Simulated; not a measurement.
# CH6SnZn at 3 levels of theory: results, times and hardware

CH6SnZn has 9 atoms, and is taken here as neutral and with spin multiplicity 1. A run at the CCSD(T)/def2-TZVP level (165 basis functions) took 1.7 min, on 2 threads of an Intel Xeon Platinum 8259CL (Cascade Lake).

Neighbour distances: Zn–Sn 2.63 Å, Zn–C 1.95 Å, Sn–H 1.88 Å, C–H 1.10 Å. Single points, run with an electronic-structure code. Settings: core potential. Each run used 2 threads of an Intel Xeon Platinum 8259CL (Cascade Lake).
- PBE0 (def2-TZVPD, 198 functions; also forces): 11 s; energy −2035.11171 hartree, HOMO–LUMO gap 6.26 eV, dipole 1.11 D
- CCSD(T) (def2-TZVP, 165 functions; 10 frozen orbitals): 1.7 min; energy −2033.65778 hartree, correlation energy −1.16673 hartree

No cost ratio is given, since the runs differ in settings.

Another geometry was used too. Neighbour distances: Zn–Sn 2.60 Å, Zn–C 2.02 Å, Sn–H 1.68 Å, C–H 1.09 Å. Single point, run with an electronic-structure code. Settings: def2-SVP (101 functions); no search from other starts; core potential. r²SCAN-D4 took 2.2 s on 2 threads of an Intel Xeon Platinum 8259CL (Cascade Lake). Result: energy −2035.13022 hartree, HOMO–LUMO gap 5.35 eV.

The CCSD(T)/def2-TZVP run was launched with `dft run input.yaml --threads 2 --pin off --max-ram 4350MiB --events-out events.jsonl --progress --plain --runs-dir runs`.

Each time is the wall time of a single run on a shared host, where other jobs can slow it. The times of the program are those of a development build of December 2026. Unless noted, its times include a search for a lower state from other starts. The results hold for the settings shown, and need not be converged.
